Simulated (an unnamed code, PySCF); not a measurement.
# How long does CCSD(T) take for C5H9N?

C5H9N (SMILES C#CCC(C)N) has 15 atoms, and is taken here as neutral and with spin multiplicity 1. A run at the CCSD(T)/def2-SVP level (129 basis functions) took 14 s in the unnamed code, on 2 threads of an Intel Xeon Gold 6455B (Sapphire Rapids).

Neighbour distances: C–N 1.46 Å, C–C 1.20 to 1.54 Å, N–H 1.01 Å, C–H 1.05 to 1.11 Å. NMR calculations, run with PySCF 2.14.0 (with in-house routines). Settings: density fitting. Each run used 1 thread of an Arm Neoverse V2.

| Method | Basis | Mean C shielding (ppm) | Mean H shielding (ppm) | HOMO–LUMO gap (eV) | Notes |
| --- | --- | --- | --- | --- | --- |
| BP86 | aug-cc-pVDZ (219 functions) | 142.7 | 30.05 | 5.11 |  |
| B3LYP | pcSseg-1 (147 functions) | 126.9 | 30.09 | 7.55 | continuum solvent, chloroform; also field gradients |
| PBE0 | aug-pcSseg-1 (237 functions) | 131.4 | 29.79 | 7.04 | continuum solvent, acetonitrile |

No ratio to BP86/aug-cc-pVDZ is drawn for B3LYP/pcSseg-1 or PBE0/aug-pcSseg-1, since the runs differ in settings.

Another geometry was used too. Neighbour distances: C–N 1.45 Å, C–C 1.22 to 1.56 Å, N–H 1.02 Å, C–H 1.07 to 1.11 Å. Single points, run with the unnamed code. Each run used 2 threads of an Intel Xeon Gold 6455B (Sapphire Rapids).

| Method | Basis | Energy (hartree) | Correlation energy (hartree) | Wall time | Notes |
| --- | --- | --- | --- | --- | --- |
| MP2 | def2-TZVPP (312 functions) | −250.09826 | −1.04240 | 6.6 s | 6 frozen orbitals |
| CCSD(T) | def2-SVP (129 functions) | −249.72212 | −0.94484 | 14 s | 6 frozen orbitals |

No ratio is drawn from the two times, since the runs differ in settings.

Another geometry was used too. Neighbour distances: C–N 1.45 Å, C–C 1.20 to 1.55 Å, N–H 1.01 to 1.02 Å, C–H 1.05 to 1.10 Å. Single point, run with the unnamed code. Settings: def2-SVP (129 functions); no search from other starts. r²SCAN-D4 took 1.5 s on 2 threads of an Intel Xeon Gold 6455B (Sapphire Rapids). Result: energy −250.28503 hartree, HOMO–LUMO gap 6.16 eV.

The CCSD(T)/def2-SVP run was launched with `dft run input.yaml --threads 2 --pin off --max-ram 5220MiB --events-out events.jsonl --progress --plain --runs-dir runs`.

Times are wall-clock times, each measured once on a shared host, where other jobs can slow it. The unnamed code was a development build of December 2026, and later builds may differ in speed. Unless noted, its times include a search for a lower state from other starts. Results belong to these settings; their convergence is not shown here.
